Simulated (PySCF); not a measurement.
# Timings for C8H9F: revPBE and PBE0

C8H9F (SMILES CCc1cccc(F)c1) has 18 atoms, and is taken here as neutral and with spin multiplicity 1. An NMR calculation at the PBE0/pcSseg-1 level (198 basis functions) took 35 s in PySCF, on 1 thread of an Arm Neoverse V1.

Neighbour distances: C–F 1.35 Å, C–C 1.38 to 1.53 Å, C–H 1.08 to 1.09 Å. NMR calculations, computed with PySCF 2.14.0 (with in-house routines). Settings: pcSseg-1 (198 functions); density fitting. Hardware for each run: 1 thread of an Arm Neoverse V1.

| Method | Mean C shielding (ppm) | Mean H shielding (ppm) | HOMO–LUMO gap (eV) | Wall time | Notes |
| --- | --- | --- | --- | --- | --- |
| revPBE | 74.6 | 27.61 | 4.78 | 43 s |  |
| PBE0 | 75.9 | 27.48 | 6.72 | 35 s | also field gradients |

No ratio is drawn from the two times, since the runs differ in settings.

Times are wall-clock times, each measured once on a shared host, where other jobs can slow it. The results hold for the settings shown, and need not be converged.
